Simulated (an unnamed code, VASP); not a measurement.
GaAl15N15 at 5 levels of theory: results, times and hardware

The system is a supercell of composition GaAl15N15. A run at the HSE06 level (31 atoms, 1×1×1 shifted k mesh) finished in 18 s in the unnamed code, on 8 threads of an Intel Xeon 6975P-C (Granite Rapids).

Cell: 31 atoms, edges of 6.260, 6.260 and 10.035 Å, angles of 90°, 90° and 120°, 10.98 Å³ per atom. Single points with forces, computed with the unnamed code. Settings: spin-polarised; total moment held. Hardware for each run: 8 threads of an Intel Xeon 6975P-C (Granite Rapids).

Method  Basis                         k mesh         Gap (eV)  Largest force (eV/Å)  Net moment (μB)  Wall time
LDA     PAW (an earlier set), 420 eV  1×1×1 shifted  0.58      0.316                 1.00             1.7 s
PBE     PAW (an earlier set), 420 eV  2×2×2 shifted  0.31      0.639                 1.00             5.8 s
r²SCAN  PAW (an earlier set), 500 eV  1×1×1 shifted  1.44      0.232                 1.00             5.9 s
HSE06   PAW (an earlier set), 420 eV  1×1×1 shifted  1.90      0.361                 1.00             18 s

No ratio to PBE is drawn for r²SCAN or HSE06, since the runs differ in settings. From LDA to HSE06 the gap goes from 0.58 to 1.90 eV. At one k point in this cell, the results of HSE06 may be off.

Cell: 31 atoms, edges of 6.260, 6.260 and 10.035 Å, angles of 90°, 90° and 120°, 10.98 Å³ per atom. Its atoms' positions may differ from those above. Single points with forces, stress, populations and fields on a grid, run with VASP 6.6.1. Settings: a 1×1×1 k mesh; spin-polarised; total moment held.

Method   Basis                      Pressure (GPa)  Largest force (eV/Å)  Net moment (μB)  Hardware                                             Notes
PBE      PAW (Al, Ga_d, N), 520 eV  1.6             0.026                 1.00             1 MPI rank, Intel Xeon
r²SCANh  PAW (Al, Ga_d, N), 580 eV  −4.1            0.200                 1.00             1 × NVIDIA H100 + 1 MPI rank, AMD EPYC 7R13 (Zen 3)  PRECFOCK = Fast

The HSE06 run was launched with:
    dft run input.yaml --threads 8 --pin off --max-ram 19783MiB --backend cpu --events-out ev --progress --plain --runs-dir out

Times are wall-clock times, each measured once on a shared host, where other jobs can slow it. The unnamed code was a development build of December 2026, and later builds may differ in speed. With spin, its times can include a search for a lower state. Gaps lie between the cell's highest filled and lowest empty level on the k mesh. The 1×1×1 mesh is coarse, and a denser one would cost more. Results belong to these settings; their convergence is not shown here.
